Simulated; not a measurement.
# The cost of calculations on SnN2H4F2

SnN2H4F2 (SMILES [NH2][Sn]([NH2])([F])[F]) has 9 atoms, and is taken here as neutral and with spin multiplicity 3, which need not be its ground state. A run at the PBE0/def2-TZVPD level (246 basis functions) finished in 38 s, on 2 threads of an Arm Neoverse V1. Every run below took under a minute.

Neighbour distances: Sn–F 1.93 Å, Sn–N 2.00 Å, N–H 1.02 Å. Single point, computed with an electronic-structure code. Settings: def2-TZVPD (246 functions); unrestricted; core potential. PBE0 took 38 s on 2 threads of an Arm Neoverse V1. Result: energy −525.64072 hartree.

Another geometry was used too. Neighbour distances: Sn–F 1.91 Å, Sn–N 1.99 Å, N–H 1.01 Å. Single point with forces, computed with an electronic-structure code. Settings: def2-TZVPD (246 functions); restricted open-shell; core potential. revPBE took 41 s on 4 threads of an Arm Neoverse V1. Result: energy −525.91152 hartree, dipole 3.95 D.

The PBE0 run was launched with `dft run input.yaml --threads 2 --pin off --max-ram 5220MiB --events-out events.jsonl --progress --plain --runs-dir runs`.

Times are wall-clock times, each measured once on a shared host, where other jobs can slow it. The program was a development build of December 2026, and later builds may differ in speed. Unless noted, its times include a search for a lower state from other starts. The results hold for the settings shown, and need not be converged.
